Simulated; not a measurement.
# How long does CCSD(T) take for AsNH4?

AsNH4 has 6 atoms, and is taken here with a charge of +1 and with spin multiplicity 2. A run at the CCSD(T)/def2-TZVPP level (135 basis functions) needed 53 s, on 2 threads of an Intel Xeon Platinum 8375C (Ice Lake).

Neighbour distances: As–N 1.85 Å, As–H 1.52 to 1.54 Å, N–H 1.01 Å. Single points, computed with an electronic-structure code. Settings: unrestricted. Hardware for each run: 2 threads of an Intel Xeon Platinum 8375C (Ice Lake).

| Method | Basis | Energy (hartree) | Correlation energy (hartree) | Wall time | Notes |
| --- | --- | --- | --- | --- | --- |
| PBE-D4 | def2-TZVPP (135 functions) | −2292.28657 | – | 5.0 s |  |
| r²SCAN-D4 | def2-TZVPP (135 functions) | −2292.64585 | – | 9.5 s |  |
| B3LYP-D4 | def2-TZVPP (135 functions) | −2292.73651 | – | 9.0 s |  |
| PBE0-D4 | def2-TZVPP (135 functions) | −2292.34824 | – | 13 s |  |
| ωB97M-V | def2-TZVPP (135 functions) | −2292.52210 | – | 24 s |  |
| B2PLYP | def2-TZVPP (135 functions) | −2292.26067 | – | 18 s | 10 frozen orbitals |
| MP2 | def2-QZVPP (266 functions) | −2291.45642 | −0.73467 | 35 s | 10 frozen orbitals |
| CCSD(T) | def2-TZVPP (135 functions) | −2291.15866 | −0.48539 | 53 s | 10 frozen orbitals |

No ratio to PBE-D4/def2-TZVPP is drawn for the higher levels, because of different settings or searches for a lower state.

The CCSD(T)/def2-TZVPP run was launched with `dft run in.yaml --threads 2 --pin off --events-out ev --progress --plain --max-ram 4352MiB`.

Times are wall-clock times, each measured once on a shared host, where other jobs can slow it. The program was a development build of December 2026, and later builds may differ in speed. Unless noted, its times include a search for a lower state from other starts. Results belong to these settings; their convergence is not shown here.
